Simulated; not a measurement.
What HF and r²SCAN cost for C5H9OS

C5H9OS (SMILES CCC[S+]1CC1=O) has 16 atoms, and is taken here with a charge of +1 and with spin multiplicity 1. A run at the r²SCAN-D4/def2-SVP level (147 basis functions) finished in 1.9 s, on 4 threads of an Arm Neoverse V2.

Neighbour distances: C–S 1.85 to 2.02 Å, C–O 1.14 Å, C–C 1.41 to 1.52 Å, C–H 1.09 Å. Single points, computed with an electronic-structure code. Each run used 4 threads of an Arm Neoverse V2.

Method     Basis                     Energy (hartree)  Wall time  Notes
r²SCAN-D4  def2-SVP (147 functions)  −668.53909        1.9 s      no search from other starts
HF         STO-3G (48 functions)     −659.05267        0.18 s

No cost ratio is given, since the runs differ in settings.

The r²SCAN-D4/def2-SVP run was launched with:
    dft run input.yaml --threads 4 --pin off --max-ram 7830MiB --events-out events.jsonl --progress --plain --runs-dir runs

Each time is the wall time of a single run on a host shared with other jobs, which makes it rough. The program was a development build of December 2026, and later builds may differ in speed. Unless noted, its times include a search for a lower state from other starts. Results belong to these settings; their convergence is not shown here.
